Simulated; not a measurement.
# How long does r²SCAN take for AgTlBr3?

The system is a crystal of composition AgTlBr3. A relaxation of cell and atoms at the r²SCAN level (5 atoms, 8×8×8 k mesh) needed 92 s, on 1 thread of an Arm Neoverse V2. Every run below took under five minutes.

Starting cell: 5 atoms, space group Pm-3m, edges of 5.361 Å, angles of 90°, 30.81 Å³ per atom. Relaxations of cell and atoms, computed with an electronic-structure code. Settings: an 8×8×8 k mesh; no spin polarisation.
- PBE (plane waves to 420 eV with PAW): 39 s on 1 thread of an Arm Neoverse V1; relaxed volume 31.34 Å³/atom, no gap
- r²SCAN (plane waves to 500 eV with PAW): 92 s on 1 thread of an Arm Neoverse V2; relaxed volume 30.24 Å³/atom, no gap

No ratio is drawn from the two times, since the runs differ in hardware and settings.

The r²SCAN run was launched with `dft run input.yaml --threads 1 --pin off --max-ram 3072MiB --backend cpu --events-out ev --progress --plain --runs-dir out`.

Each time is the wall time of a single run on a host shared with other jobs, which makes it rough. The program was a development build of December 2026, and later builds may differ in speed. Results belong to these settings; their convergence is not shown here.
